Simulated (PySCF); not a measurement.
# The cost of calculations on C2F3N

The system is C2F3N in a periodic box. A run at the G₀W₀@PBE0 level (6 atoms, 1×1×1 k mesh) took 44 s in PySCF, on 2 threads of an Intel Xeon at 2.5 GHz (Skylake/Cascade Lake), building on an earlier run. Every run below took under a minute.

Cell: 6 atoms, edges of 12.000, 12.000 and 11.000 Å, angles of 90°. Single points, run with PySCF 2.14.0. Settings: Gaussian basis def2-svp (all-electron); a 1×1×1 k mesh; no spin polarisation; integrals read from an earlier run. Hardware for each run: 2 threads of an Intel Xeon at 2.5 GHz (Skylake/Cascade Lake).

| Method | Gap (eV) | Correlation energy (eV/atom) | Wall time | Notes |
| --- | --- | --- | --- | --- |
| RPA@PBE | – | −6.246 | 55 s | 6 frozen bands; time includes a second solve with a finite-size correction |
| G₀W₀@PBE0 | 16.22 | – | 44 s | 6 frozen bands |

No ratio is drawn from the two times, because of a start from an earlier run. The 16.22 eV of G₀W₀@PBE0 is a quasiparticle gap; its starting point has 10.51 eV.

The G₀W₀@PBE0 run was launched with `OMP_NUM_THREADS=2 python -u run.py > log`.

Times are wall-clock times, each measured once on a host shared with other jobs, which makes it rough. Gaps lie between the cell's highest filled and lowest empty level on the k mesh. Results belong to these settings; their convergence is not shown here.
